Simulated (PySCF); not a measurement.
# C5H11OP: results and run times by method

C5H11OP (SMILES C=C[PH](=O)CCC) has 18 atoms, and is taken here as neutral and with spin multiplicity 1. A TDDFT calculation at the PBE0/def2-SVPD level (235 basis functions) finished in 27 s in PySCF, on 1 thread of an Intel Xeon 6975P-C (Granite Rapids). Every run below took under a minute.

Neighbour distances include: P–O 1.46 Å, C–P 1.81 to 1.84 Å, C–C 1.32 to 1.52 Å, P–H 1.40 Å. TDDFT calculations with polarisability, computed with PySCF 2.14.0 (with in-house routines). Settings: density fitting.
- KT2 (STO-3G, 50 functions; 1 singlet and 5 triplets; also fields on a grid): 13 s on 1 thread of an Arm Neoverse V2; lowest singlet excitation 3.69 eV, HOMO–LUMO gap 3.57 eV
- PBE0 (def2-SVPD, 235 functions; 6 singlets and 2 triplets): 27 s on 1 thread of an Intel Xeon 6975P-C (Granite Rapids); lowest singlet excitation 5.89 eV, HOMO–LUMO gap 7.11 eV

No cost ratio is given, since the runs differ in hardware and settings.

Each time is the wall time of a single run on a host shared with other jobs, which makes it rough. Results belong to these settings; their convergence is not shown here.
